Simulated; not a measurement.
# What HF and r²SCAN cost for C4H3ClF2O

C4H3ClF2O (SMILES O=C=C(F)CC(F)Cl) has 11 atoms, and is taken here as neutral and with spin multiplicity 1. A run at the r²SCAN-D4/def2-SVP level (131 basis functions) needed 1.9 s, on 4 threads of an Arm Neoverse V1. Every run below took under ten seconds.

Neighbour distances include: C–Cl 1.78 Å, C–F 1.36 to 1.37 Å, C–O 1.16 Å, C–C 1.31 to 1.53 Å. Single points, computed with an electronic-structure code. Hardware for each run: 4 threads of an Arm Neoverse V1.

| Method | Basis | Energy (hartree) | Wall time | Notes |
| --- | --- | --- | --- | --- |
| r²SCAN-D4 | def2-SVP (131 functions) | −888.56498 | 1.9 s | no search from other starts |
| HF | STO-3G (47 functions) | −875.77711 | 0.20 s |  |

No ratio is drawn from the two times, since the runs differ in settings.

The r²SCAN-D4/def2-SVP run was launched with `dft run input.yaml --threads 4 --pin off --max-ram 7830MiB --events-out events.jsonl --progress --plain --runs-dir runs`.

Times are wall-clock times, each measured once on a shared host, where other jobs can slow it. The program was a development build of December 2026, and later builds may differ in speed. Unless noted, its times include a search for a lower state from other starts. The results hold for the settings shown, and need not be converged.
